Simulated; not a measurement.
How long does B2PLYP take for SiPN2H5?

SiPN2H5 has 9 atoms, and is taken here with a charge of +1 and with spin multiplicity 2. A run at the B2PLYP/aug-cc-pVDZ level (145 basis functions) finished in 29 s, on 2 threads of an Arm Neoverse V1. Every run below took under a minute.

Neighbour distances include: Si–P 2.20 Å, P–N 1.79 Å, Si–N 1.69 to 1.70 Å, P–H 1.43 Å. Single points, run with an electronic-structure code. Settings: unrestricted. Hardware for each run: 2 threads of an Arm Neoverse V1.

Method   Basis                        Energy (hartree)  Wall time  Notes
LC-ωPBE  6-31G* (74 functions)        −742.74012        7.0 s      also forces
B2PLYP   aug-cc-pVDZ (145 functions)  −742.70673        29 s       12 frozen orbitals

No ratio is drawn from the two times, since the runs differ in settings.

The B2PLYP/aug-cc-pVDZ run was launched with:
    dft run in.yaml --threads 2 --pin off --events-out ev --progress --plain --max-ram 4352MiB

Each time is the wall time of a single run on a shared host, where other jobs can slow it. The times of the program are those of a development build of December 2026. Unless noted, its times include a search for a lower state from other starts. Results belong to these settings; their convergence is not shown here.
